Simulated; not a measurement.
# Ta2S4: results and run times by method

The system is a slab of composition Ta2S4. A run at the HSE06 level (6 atoms, 9×9×1 k mesh) took 1.7 min, on 8 threads of an AMD EPYC 7R43 (Zen 3). Every run below took under five minutes.

Cell: 6 atoms, edges of 3.305, 3.305 and 38.040 Å, angles of 90°, 90° and 120°. Single points with bands on a path, run with an electronic-structure code. Settings: no spin polarisation. Each one ran with 8 threads of an AMD EPYC 7R43 (Zen 3).
- PBE (plane waves to 420 eV with PAW (an earlier set); 9×9×1 mesh; also forces and stress): 3.1 s; no gap, largest force 0.107 eV/Å
- r²SCAN (plane waves to 500 eV with PAW (an earlier set); 12×12×1 mesh; also forces and stress): 7.7 s; no gap, largest force 0.282 eV/Å
- HSE06 (plane waves to 420 eV with PAW (an earlier set); 9×9×1 mesh): 1.7 min; no gap

No ratio to PBE is drawn for r²SCAN or HSE06, since the runs differ in settings.

The starting cell is the same as above. Relaxations of the atoms and part of the cell, run with an electronic-structure code. Settings: a 12×12×1 k mesh; no spin polarisation. Each one ran with 8 threads of an AMD EPYC 7R43 (Zen 3).
- PBE (plane waves to 420 eV with PAW (an earlier set)): 30 s; no gap
- r²SCAN-D3(BJ) (plane waves to 500 eV with PAW (an earlier set)): 34 s; no gap

No ratio is drawn from the two times, since the runs differ in settings.

The HSE06 run was launched with `dft run input.yaml --threads 8 --pin off --max-ram 20480MiB --backend cpu --events-out ev --progress --plain --runs-dir out`.

Times are wall-clock times, each measured once on a shared host, where other jobs can slow it. The program was a development build of December 2026, and later builds may differ in speed. Results belong to these settings; their convergence is not shown here.
